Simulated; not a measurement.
# What HF and r²SCAN cost for C5H8BrCl

C5H8BrCl (SMILES CCC(=CBr)CCl) has 15 atoms, and is taken here as neutral and with spin multiplicity 1. A run at the r²SCAN-D4/def2-SVP level (160 basis functions) needed 2.8 s, on 4 threads of an Arm Neoverse V1.

Neighbour distances: C–Br 1.89 Å, C–Cl 1.80 Å, C–C 1.33 to 1.53 Å, C–H 1.08 to 1.09 Å. Single points, computed with an electronic-structure code. Each run used 4 threads of an Arm Neoverse V1.
- r²SCAN-D4 (def2-SVP, 160 functions; no search from other starts): 2.8 s; energy −3228.92986 hartree
- HF (STO-3G, 60 functions): 0.32 s; energy −3190.91550 hartree

No ratio is drawn from the two times, since the runs differ in settings.

The r²SCAN-D4/def2-SVP run was launched with `dft run input.yaml --threads 4 --pin off --max-ram 7830MiB --events-out events.jsonl --progress --plain --runs-dir runs`.

Each time is the wall time of a single run on a shared host, where other jobs can slow it. The times of the program are those of a development build of December 2026. Unless noted, its times include a search for a lower state from other starts. Results belong to these settings; their convergence is not shown here.
